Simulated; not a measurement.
# CHBOS: results and run times by method

CHBOS has 5 atoms, and is taken here as neutral and with spin multiplicity 1. A run at the CCSD(T)/def2-TZVPP level (149 basis functions) finished in 59 s, on 2 threads of an Arm Neoverse V1. Every run below took under a minute.

Neighbour distances: C–S 1.57 Å, B–O 1.32 Å, B–C 1.38 Å, O–H 0.96 Å. Single points, run with an electronic-structure code. Settings: def2-TZVPP (149 functions). Each one ran with 2 threads of an Arm Neoverse V1.

| Method | Energy (hartree) | Correlation energy (hartree) | HOMO–LUMO gap (eV) | Wall time | Notes |
| --- | --- | --- | --- | --- | --- |
| PBE-D4 | −536.65439 | – | – | 2.6 s |  |
| r²SCAN-D4 | −536.87918 | – | – | 4.8 s |  |
| B3LYP-D4 | −537.01266 | – | – | 3.3 s |  |
| PBE0-D4 | −536.68158 | – | 1.75 | 2.7 s |  |
| ωB97M-V | −536.91944 | – | – | 17 s |  |
| CCSD(T) | −536.22720 | −0.69350 | – | 59 s | 8 frozen orbitals |

On like hardware and at like settings, r²SCAN-D4 took about 1.9 times as long as PBE-D4, ωB97M-V about 6.7 times and CCSD(T) about 23 times.

The CCSD(T) run was launched with `dft run in.yaml --threads 2 --pin off --events-out ev --progress --plain --max-ram 4352MiB`.

Times are wall-clock times, each measured once on a host shared with other jobs, which makes it rough. The times of the program are those of a development build of December 2026. Unless noted, its times include a search for a lower state from other starts. Results belong to these settings; their convergence is not shown here.
